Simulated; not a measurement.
# InSnSiH2F at 2 levels of theory: results, times and hardware

InSnSiH2F (SMILES F[SiH]1[In+][SnH-]1) has 6 atoms, and is taken here as neutral and with spin multiplicity 3, which need not be its ground state. A run at the PBE0/def2-TZVPD level (213 basis functions) took 47 s, on 1 thread of an Intel Xeon Platinum 8259CL (Cascade Lake). Every run below took under a minute.

Neighbour distances include: In–Sn 3.26 Å, Sn–Si 2.48 Å, In–Si 3.03 Å, Si–F 1.69 Å. Single point, run with an electronic-structure code. Settings: def2-TZVPD (213 functions); unrestricted; core potential. PBE0 took 47 s on 1 thread of an Intel Xeon Platinum 8259CL (Cascade Lake). Result: energy −794.82756 hartree.

Neighbour distances include: In–Sn 3.26 Å, Sn–Si 2.48 Å, In–Si 3.03 Å, Si–F 1.69 Å. Single point, computed with an electronic-structure code. Settings: def2-SVP (94 functions); unrestricted; no search from other starts; core potential. r²SCAN-D4 took 7.8 s on 1 thread of an Intel Xeon Platinum 8259CL (Cascade Lake). Result: energy −794.88147 hartree.

The PBE0/def2-TZVPD run was launched with `dft run input.yaml --threads 1 --pin off --max-ram 2610MiB --events-out events.jsonl --progress --plain --runs-dir runs`.

Times are wall-clock times, each measured once on a host shared with other jobs, which makes it rough. The program was a development build of December 2026, and later builds may differ in speed. Unless noted, its times include a search for a lower state from other starts. Results belong to these settings; their convergence is not shown here.
